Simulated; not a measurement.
# The cost of calculations on C4H8OSe

C4H8OSe (SMILES CC[Se]CC=O) has 14 atoms, and is taken here as neutral and with spin multiplicity 1. A run at the CCSD(T)/def2-SVP level (142 basis functions) took 31 s, on 4 threads of an Arm Neoverse V1. Every run below took under a minute.

Neighbour distances: C–Se 1.97 Å, C–O 1.21 Å, C–C 1.50 to 1.52 Å, C–H 1.10 to 1.12 Å. Single points, run with an electronic-structure code. Each one ran with 4 threads of an Arm Neoverse V1.

| Method | Basis | Energy (hartree) | Correlation energy (hartree) | Wall time | Notes |
| --- | --- | --- | --- | --- | --- |
| MP2 | def2-TZVPP (315 functions) | −2632.10128 | −1.19022 | 8.1 s | 14 frozen orbitals |
| CCSD(T) | def2-SVP (142 functions) | −2631.41025 | −1.06319 | 31 s | 14 frozen orbitals |

No ratio is drawn from the two times, since the runs differ in settings.

Another geometry was used too. Neighbour distances: C–Se 1.97 to 1.99 Å, C–O 1.20 Å, C–C 1.48 to 1.51 Å, C–H 1.09 to 1.11 Å. Single point, run with an electronic-structure code. Settings: def2-SVP (142 functions); no search from other starts. r²SCAN-D4 took 1.9 s on 4 threads of an Arm Neoverse V1. Result: energy −2633.39875 hartree.

The CCSD(T)/def2-SVP run was launched with `dft run input.yaml --threads 4 --pin off --max-ram 7830MiB --events-out events.jsonl --progress --plain --runs-dir runs`.

Each time is the wall time of a single run on a shared host, where other jobs can slow it. The program was a development build of December 2026, and later builds may differ in speed. Unless noted, its times include a search for a lower state from other starts. Results belong to these settings; their convergence is not shown here.
